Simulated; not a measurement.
# C2FLiZn at 2 levels of theory: results, times and hardware

C2FLiZn has 5 atoms, and is taken here as neutral and with spin multiplicity 3, which need not be its ground state. A run at the r²SCAN-D4/def2-SVP level (82 basis functions) finished in 11 s, on 1 thread of an Intel Xeon at 2.5 GHz (Skylake/Cascade Lake).

Neighbour distances include: Zn–F 2.14 Å, Zn–C 2.16 Å, Li–Zn 2.91 Å, C–C 1.22 Å. Single points, run with an electronic-structure code. Settings: unrestricted. Each one ran with 1 thread of an Intel Xeon at 2.5 GHz (Skylake/Cascade Lake).
- r²SCAN-D4 (def2-SVP, 82 functions; no search from other starts): 11 s; energy −1962.35302 hartree
- HF (STO-3G, 38 functions): 49 s; energy −1937.57022 hartree

No cost ratio is given, since the runs differ in settings. ⟨S²⟩ of the unrestricted determinant reaches 2.42, against 2.00 for a pure spin state.

The r²SCAN-D4/def2-SVP run was launched with `dft run input.yaml --threads 1 --pin off --max-ram 2610MiB --events-out events.jsonl --progress --plain --runs-dir runs`.

Times are wall-clock times, each measured once on a host shared with other jobs, which makes it rough. The program was a development build of December 2026, and later builds may differ in speed. Unless noted, its times include a search for a lower state from other starts. The results hold for the settings shown, and need not be converged.
